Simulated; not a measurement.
# How long does r²SCAN take for Cs2KMnF6?

The system is a crystal of composition Cs2KMnF6. A run at the r²SCAN level (10 atoms, 6×6×6 k mesh) finished in 3.1 min, on 2 threads of an Arm Neoverse N1.

Cell: 10 atoms, space group I4/mmm, edges of 6.126, 6.126 and 6.239 Å, angles of 119.4°, 119.4° and 90°, 16.85 Å³ per atom. Single points with forces, stress, Bader charges, populations and fields on a grid, run with an electronic-structure code. Settings: plane waves to 500 eV with PAW; a 6×6×6 k mesh; spin-polarised. Each run used 2 threads of an Arm Neoverse N1.
- PBE: 2.1 min; gap 0.33 eV, pressure 10.0 GPa, largest force 1.664 eV/Å, net moment 4.00 μB
- r²SCAN: 3.1 min; gap 0.90 eV, pressure 7.3 GPa, largest force 1.462 eV/Å, net moment 4.00 μB

No ratio is drawn from the two times, since the runs differ in settings. The gap is 0.57 eV wider with r²SCAN than with PBE. The forces show that the atoms are well away from equilibrium.

The r²SCAN run was launched with `dft run input.yaml --threads 2 --pin off --max-ram 4096MiB --backend cpu --events-out ev --progress --plain --runs-dir out`.

Each time is the wall time of a single run on a shared host, where other jobs can slow it. The program was a development build of December 2026, and later builds may differ in speed. With spin, its times can include a search for a lower state. Gaps are read on the k mesh, which can miss the band edges. The results hold for the settings shown, and need not be converged.
